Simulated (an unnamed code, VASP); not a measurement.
# K6Na2Mg8F24: PBEsol and HSE06

The system is a supercell of composition K6Na2Mg8F24. A run at the HSE06 level (40 atoms, 1×1×1 shifted k mesh) finished in 70 s in the unnamed code, on 7 threads of an Arm Neoverse V2.

Cell: 40 atoms, edges of 7.983 Å, angles of 90°, 12.72 Å³ per atom. Single point with forces, populations and analysis of states, computed with the unnamed code. Settings: plane waves to 420 eV with PAW; a 1×1×1 shifted k mesh; no spin polarisation; symmetry off. HSE06 took 70 s on 7 threads of an Arm Neoverse V2. Result: gap 9.85 eV, largest force 0.019 eV/Å.

Starting cell: 40 atoms, edges of 7.983 Å, angles of 90°, 12.72 Å³ per atom. Its atoms' positions may differ from those above. Relaxation of the atoms, run with VASP 6.6.1. Settings: plane waves to 520 eV with PAW (F, K_sv, Mg, Na_pv); a 1×1×1 shifted k mesh; no spin polarisation; symmetry off; PBEsol. Result: gap 7.48 eV.

The HSE06 run was launched with `dft run in.yaml --threads 7 --pin off --max-ram 13300MiB --runs-dir r --events-out ev --progress --plain`.

Each time is the wall time of a single run on a shared host, where other jobs can slow it. The times of the unnamed code are those of a development build of December 2026. Gaps lie between the cell's highest filled and lowest empty level on the k mesh. The 1×1×1 mesh is coarse, and a denser one would cost more. The results hold for the settings shown, and need not be converged.
